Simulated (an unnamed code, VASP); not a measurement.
# Timings for CuO: PBE, HSE06 and more

The system is a crystal of composition CuO. A relaxation of cell and atoms at the HSE06 level (4 atoms, 6×6×4 k mesh) took 3.9 min in the unnamed code, on one NVIDIA H100 GPU and 2 threads of an AMD EPYC 7R13 (Zen 3).

Starting cell: 4 atoms, space group Cccm, edges of 2.933, 2.933 and 5.156 Å, angles of 90°, 90° and 94.5°, 11.05 Å³ per atom. Relaxations of cell and atoms, computed with the unnamed code. Settings: no spin polarisation.

| Method | Basis | k mesh | Relaxed volume (Å³/atom) | Gap (eV) | Wall time | Hardware | Notes |
| --- | --- | --- | --- | --- | --- | --- | --- |
| PBE | PAW, 420 eV | 9×9×5 | 11.20 | none | 35 s | 2 threads, Arm Neoverse V1 | also fields on a grid |
| r²SCAN | PAW, 500 eV | 9×9×5 | 10.73 | none | 2.0 min | 2 threads, Intel Xeon at 2.5 GHz (Skylake/Cascade Lake) |  |
| HSE06 | PAW, 420 eV | 6×6×4 | 10.87 | none | 3.9 min | 1 × NVIDIA H100 + 2 threads, AMD EPYC 7R13 (Zen 3) |  |
| PBE0 | PAW, 420 eV | 6×6×4 | 10.84 | none | 3.2 min | 1 × NVIDIA H100 + 2 threads, AMD EPYC 7R13 (Zen 3) |  |

No ratio to PBE is drawn for r²SCAN, HSE06 or PBE0, since the runs differ in hardware and settings.

The cell is the same as at the start above. Single points with forces and stress, run with VASP 6.6.1. Settings: plane waves to 520 eV with PAW (Cu, O); no spin polarisation.

| Method | k mesh | Gap (eV) | Pressure (GPa) | Hardware | Notes |
| --- | --- | --- | --- | --- | --- |
| PBE | 9×9×5 | none | 2.1 | 1 MPI rank, Intel Xeon 6975P-C (Granite Rapids) | also fields on a grid |
| r²SCAN | 9×9×5 | none | −4.0 | 1 MPI rank, Intel Xeon 6975P-C (Granite Rapids) | also fields on a grid |
| PBE0 | 5×5×3 | none | −3.1 | 1 MPI rank, virtual AMD Turin |  |

Each step of the PBE0 (VASP) run was launched with `mpirun -np 1 vasp_std > vasp.out`.

Times are wall-clock times, each measured once on a shared host, where other jobs can slow it. Other jobs may have used the GPU too. The times of the unnamed code are those of a development build of December 2026. Results belong to these settings; their convergence is not shown here.
